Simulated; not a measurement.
# CH4NSi: results and run times by method

CH4NSi has 7 atoms, and is taken here with a charge of +1 and with spin multiplicity 1. A run at the CCSD(T)/def2-TZVPP level (160 basis functions) took 13 s, on 2 threads of an Arm Neoverse V2. Every run below took under a minute.

Neighbour distances: Si–N 1.52 Å, C–N 1.41 Å, Si–H 1.47 Å, C–H 1.09 to 1.10 Å. Single points, computed with an electronic-structure code. Settings: def2-TZVPP (160 functions). Each one ran with 2 threads of an Arm Neoverse V2.
- PBE-D4: 1.0 s; energy −384.17336 hartree
- r²SCAN-D4: 2.0 s; energy −384.35105 hartree
- B3LYP-D4: 1.4 s; energy −384.46395 hartree
- PBE0-D4: 1.3 s; energy −384.19618 hartree, HOMO–LUMO gap 4.64 eV
- ωB97M-V: 4.1 s; energy −384.36663 hartree
- CCSD(T) (7 frozen orbitals): 13 s; energy −383.79429 hartree, correlation energy −0.53172 hartree

On like hardware and at like settings, r²SCAN-D4 took about 2.0 times as long as PBE-D4, ωB97M-V about 4.1 times and CCSD(T) about 13 times.

The CCSD(T) run was launched with `dft run in.yaml --threads 2 --pin off --events-out ev --progress --plain --max-ram 4352MiB`.

Each time is the wall time of a single run on a host shared with other jobs, which makes it rough. The program was a development build of December 2026, and later builds may differ in speed. Unless noted, its times include a search for a lower state from other starts. The results hold for the settings shown, and need not be converged.
